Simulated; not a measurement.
CH2FS: results and run times by method

CH2FS (SMILES FC=[SH+]) has 5 atoms, and is taken here with a charge of +1 and with spin multiplicity 1. A run at the CCSD(T)/def2-TZVPP level (132 basis functions) needed 7.5 s, on 2 threads of an Intel Xeon at 2.7 GHz.

Neighbour distances: C–S 1.64 Å, C–F 1.27 Å, S–H 1.36 Å, C–H 1.09 Å. Single points, computed with an electronic-structure code. Each run used 2 threads of an Intel Xeon at 2.7 GHz.

Method   Basis                       Energy (hartree)  Correlation energy (hartree)  HOMO–LUMO gap (eV)  Wall time  Notes
PBE0     def2-TZVPD (141 functions)  −536.78998        –                             6.78                1.8 s      also forces
CCSD(T)  def2-TZVPP (132 functions)  −536.36406        −0.61411                      –                   7.5 s      7 frozen orbitals

No cost ratio is given, since the runs differ in settings.

Another geometry was used too. Neighbour distances: C–S 1.64 Å, C–F 1.28 Å, S–H 1.36 Å, C–H 1.09 Å. Single point, computed with an electronic-structure code. Settings: def2-SVP (56 functions); no search from other starts. r²SCAN-D4 took 0.89 s on 2 threads of an Intel Xeon at 2.7 GHz. Result: energy −536.67126 hartree.

The CCSD(T)/def2-TZVPP run was launched with:
    dft run input.yaml --threads 2 --pin off --max-ram 4350MiB --events-out events.jsonl --progress --plain --runs-dir runs

Times are wall-clock times, each measured once on a shared host, where other jobs can slow it. The program was a development build of December 2026, and later builds may differ in speed. Unless noted, its times include a search for a lower state from other starts. Results belong to these settings; their convergence is not shown here.
